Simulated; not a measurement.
# CH3BCl: results and run times by method

CH3BCl (SMILES B[CH]Cl) has 6 atoms, and is taken here as neutral and with spin multiplicity 2. A run at the CCSD(T)/def2-TZVPP level (146 basis functions) finished in 33 s, on 2 threads of an Arm Neoverse V2. Every run below took under a minute.

Neighbour distances: C–Cl 1.69 Å, B–C 1.51 Å, C–H 1.09 Å, B–H 1.19 to 1.20 Å. Single points, computed with an electronic-structure code. Settings: def2-TZVPP (146 functions); unrestricted. Each one ran with 2 threads of an Arm Neoverse V2.

| Method | Energy (hartree) | Correlation energy (hartree) | Wall time | Notes |
| --- | --- | --- | --- | --- |
| PBE-D4 | −524.64390 | – | 1.6 s |  |
| r²SCAN-D4 | −524.85698 | – | 3.4 s |  |
| B3LYP-D4 | −524.95980 | – | 2.0 s |  |
| PBE0-D4 | −524.69318 | – | 2.0 s |  |
| ωB97M-V | −524.86642 | – | 6.0 s |  |
| CCSD(T) | −524.27712 | −0.49376 | 33 s | 7 frozen orbitals |

No ratio to PBE-D4 is drawn for the higher levels, because of different settings or searches for a lower state.

The CCSD(T) run was launched with `dft run in.yaml --threads 2 --pin off --events-out ev --progress --plain --max-ram 4352MiB`.

Times are wall-clock times, each measured once on a shared host, where other jobs can slow it. The times of the program are those of a development build of December 2026. Unless noted, its times include a search for a lower state from other starts. The results hold for the settings shown, and need not be converged.
